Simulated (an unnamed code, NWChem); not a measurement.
# Timings for C3H5Te: LDA, CCSD(T) and more

C3H5Te (SMILES C=CC[Te]) has 9 atoms, and is taken here as neutral and with spin multiplicity 2. A run at the CCSD(T)/def2-TZVPP level (213 basis functions) finished in 7.6 min in the unnamed code, on 4 threads of an Arm Neoverse V2.

Neighbour distances: C–Te 2.16 Å, C–C 1.33 to 1.48 Å, C–H 1.08 to 1.09 Å. Single points, computed with the unnamed code. Settings: unrestricted; core potential. Hardware for each run: 4 threads of an Arm Neoverse V2.

| Method | Basis | Energy (hartree) | Correlation energy (hartree) | Dipole (D) | Wall time | Notes |
| --- | --- | --- | --- | --- | --- | --- |
| LDA | def2-TZVPP (213 functions) | −383.84327 | – | – | 4.0 s |  |
| BLYP-D4 | def2-TZVPP (213 functions) | −385.25368 | – | – | 7.5 s |  |
| B97M-V | def2-TZVPP (213 functions) | −385.34035 | – | – | 34 s |  |
| r²SCAN-D4 | def2-TZVPP (213 functions) | −385.38003 | – | 1.22 | 23 s | also forces |
| BHLYP-D4 | def2-TZVPP (213 functions) | −385.22621 | – | – | 12 s |  |
| HSE06-D4 | def2-TZVPP (213 functions) | −385.20855 | – | – | 13 s |  |
| PBE0-D4 | def2-TZVPP (213 functions) | −385.21769 | – | – | 9.5 s |  |
| PBE-QIDH | def2-TZVPP (213 functions) | −385.02864 | – | – | 16 s | 7 frozen orbitals |
| MP2 | def2-QZVPP (403 functions) | −384.66076 | −1.12395 | – | 79 s | 7 frozen orbitals |
| RPA@PBE | def2-TZVPP (213 functions) | −384.87694 | −1.39024 | – | 15 s | 7 frozen orbitals |
| CCSD(T) | def2-TZVPP (213 functions) | −384.50573 | −0.97600 | – | 7.6 min | 7 frozen orbitals |

No ratio to LDA/def2-TZVPP is drawn for the higher levels, because of different settings or searches for a lower state.

Neighbour distances: C–Te 2.16 Å, C–C 1.33 to 1.48 Å, C–H 1.08 to 1.09 Å. Single points with forces, computed with NWChem 7.3.0. Settings: unrestricted; core potential. Each run used 1 thread of an Intel Xeon Platinum 8559C (Emerald Rapids).

| Method | Basis | Energy (hartree) | Dipole (D) |
| --- | --- | --- | --- |
| r²SCAN | def2-TZVP | −385.37631 | – |
| HF | def2-SVP (93 functions) | −383.38786 | 1.19 |
| PBE0 | def2-SVP (93 functions) | −385.07171 | 1.08 |

No ratio to r²SCAN/def2-TZVP is drawn for PBE0/def2-SVP, since the runs differ in settings.

The CCSD(T)/def2-TZVPP run was launched with `dft run in.yaml --threads 4 --pin off --events-out ev --progress --plain --max-ram 10444MiB`.

Times are wall-clock times, each measured once on a shared host, where other jobs can slow it. The unnamed code was a development build of December 2026, and later builds may differ in speed. Unless noted, its times include a search for a lower state from other starts. Results belong to these settings; their convergence is not shown here.
